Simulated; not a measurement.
# How long does r²SCAN take for CHAlNaSi?

CHAlNaSi has 5 atoms, and is taken here with a charge of +1 and with spin multiplicity 3, which need not be its ground state. A run at the r²SCAN-D4/def2-SVP level (70 basis functions) took 11 s, on 1 thread of an AMD EPYC (Zen 3). Every run below took under a minute.

Neighbour distances include: Na–Al 2.97 Å, Si–C 1.77 Å, Al–C 1.95 Å, Na–C 2.32 Å. Single points, computed with an electronic-structure code. Settings: unrestricted. Each run used 1 thread of an AMD EPYC (Zen 3).
- r²SCAN-D4 (def2-SVP, 70 functions; no search from other starts): 11 s; energy −732.18002 hartree
- HF (STO-3G, 33 functions): 7.8 s; energy −722.14630 hartree

No ratio is drawn from the two times, since the runs differ in settings.

The r²SCAN-D4/def2-SVP run was launched with `dft run input.yaml --threads 1 --pin off --max-ram 2610MiB --events-out events.jsonl --progress --plain --runs-dir runs`.

Each time is the wall time of a single run on a shared host, where other jobs can slow it. The times of the program are those of a development build of December 2026. Unless noted, its times include a search for a lower state from other starts. Results belong to these settings; their convergence is not shown here.
